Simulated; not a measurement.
# How long does r²SCAN take for Li3SbS4?

The system is a crystal of composition Li3SbS4. A run at the r²SCAN level (16 atoms, 4×4×5 k mesh) finished in 2.8 min, on 1 thread of an Arm Neoverse V1.

Cell: 16 atoms, space group Pmn2_1, edges of 7.960, 6.849 and 6.414 Å, angles of 90°, 21.86 Å³ per atom. Single points with forces and stress, computed with an electronic-structure code. Settings: no spin polarisation. Each one ran with 1 thread of an Arm Neoverse V1.

| Method | Basis | k mesh | Gap (eV) | Pressure (GPa) | Largest force (eV/Å) | Wall time | Notes |
| --- | --- | --- | --- | --- | --- | --- | --- |
| PBE | PAW, 420 eV | 2×4×4 | 2.31 | 1.3 | 0.258 | 31 s |  |
| r²SCAN | PAW, 500 eV | 4×4×5 | 2.64 | 0.1 | 0.040 | 2.8 min | also populations and field gradients |

No cost ratio is given, since the runs differ in settings.

The r²SCAN run was launched with `dft run input.yaml --threads 1 --pin off --max-ram 2560MiB --backend cpu --events-out ev --progress --plain --runs-dir out`.

Times are wall-clock times, each measured once on a shared host, where other jobs can slow it. The program was a development build of December 2026, and later builds may differ in speed. Gaps are read on the k mesh, which can miss the band edges. The results hold for the settings shown, and need not be converged.
